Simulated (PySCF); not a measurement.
# The cost of calculations on C6H6Cl

C6H6Cl (SMILES ClC1C=C[CH+]C=C1) has 13 atoms, and is taken here with a charge of +1 and with spin multiplicity 1. An NMR calculation at the PBE0/pcSseg-1 level (156 basis functions) finished in 14 s in PySCF, on 1 thread of an Arm Neoverse V2. Every run below took under a minute.

Neighbour distances: C–Cl 1.76 Å, C–C 1.37 to 1.47 Å, C–H 1.09 to 1.13 Å. NMR calculations, run with PySCF 2.14.0 (with in-house routines). Settings: pcSseg-1 (156 functions); density fitting; continuum solvent, benzene. Hardware for each run: 1 thread of an Arm Neoverse V2.
- PBE: 12 s; mean C shielding 24.8 ppm, mean H shielding 22.76 ppm, HOMO–LUMO gap 2.51 eV
- PBE0: 14 s; mean C shielding 27.9 ppm, mean H shielding 22.77 ppm, HOMO–LUMO gap 4.59 eV

With matching settings and hardware, PBE0 took about 1.2 times as long as PBE.

Each time is the wall time of a single run on a shared host, where other jobs can slow it. Results belong to these settings; their convergence is not shown here.
